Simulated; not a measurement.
# C5H6ClFO: results and run times by method

C5H6ClFO (SMILES CCC(Cl)=C(F)C=O) has 14 atoms, and is taken here as neutral and with spin multiplicity 1. A run at the r²SCAN-D4/def2-SVP level (146 basis functions) took 1.9 s, on 4 threads of an Arm Neoverse V2.

Neighbour distances include: C–Cl 1.72 Å, C–F 1.35 Å, C–O 1.20 Å, C–C 1.35 to 1.53 Å. Single points, run with an electronic-structure code. Each one ran with 4 threads of an Arm Neoverse V2.
- r²SCAN-D4 (def2-SVP, 146 functions; no search from other starts): 1.9 s; energy −828.72945 hartree
- HF (STO-3G, 50 functions): 0.18 s; energy −816.91631 hartree

No ratio is drawn from the two times, since the runs differ in settings.

The r²SCAN-D4/def2-SVP run was launched with `dft run input.yaml --threads 4 --pin off --max-ram 7830MiB --events-out events.jsonl --progress --plain --runs-dir runs`.

Times are wall-clock times, each measured once on a shared host, where other jobs can slow it. The times of the program are those of a development build of December 2026. Unless noted, its times include a search for a lower state from other starts. Results belong to these settings; their convergence is not shown here.
